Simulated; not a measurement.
# HgBSn2N3 at 2 levels of theory: results, times and hardware

The system is a crystal of composition HgBSn2N3. A run at the r²SCAN level (7 atoms, 6×6×4 k mesh) took 39 s, on 1 thread of an Arm Neoverse V1.

Cell: 7 atoms, space group P31m, edges of 5.393, 5.393 and 7.914 Å, angles of 90°, 90° and 120°, 28.47 Å³ per atom. Single points with forces and stress, run with an electronic-structure code. Settings: a 6×6×4 k mesh; no spin polarisation. Each run used 1 thread of an Arm Neoverse V1.
- PBE (plane waves to 420 eV with PAW): 14 s; no gap, pressure 0.0 GPa, largest force 0.013 eV/Å
- r²SCAN (plane waves to 500 eV with PAW): 39 s; no gap, pressure −1.7 GPa, largest force 0.249 eV/Å

No ratio is drawn from the two times, since the runs differ in settings.

The r²SCAN run was launched with `dft run input.yaml --threads 1 --pin off --max-ram 2560MiB --backend cpu --events-out ev --progress --plain --runs-dir out`.

Each time is the wall time of a single run on a host shared with other jobs, which makes it rough. The times of the program are those of a development build of December 2026. Results belong to these settings; their convergence is not shown here.
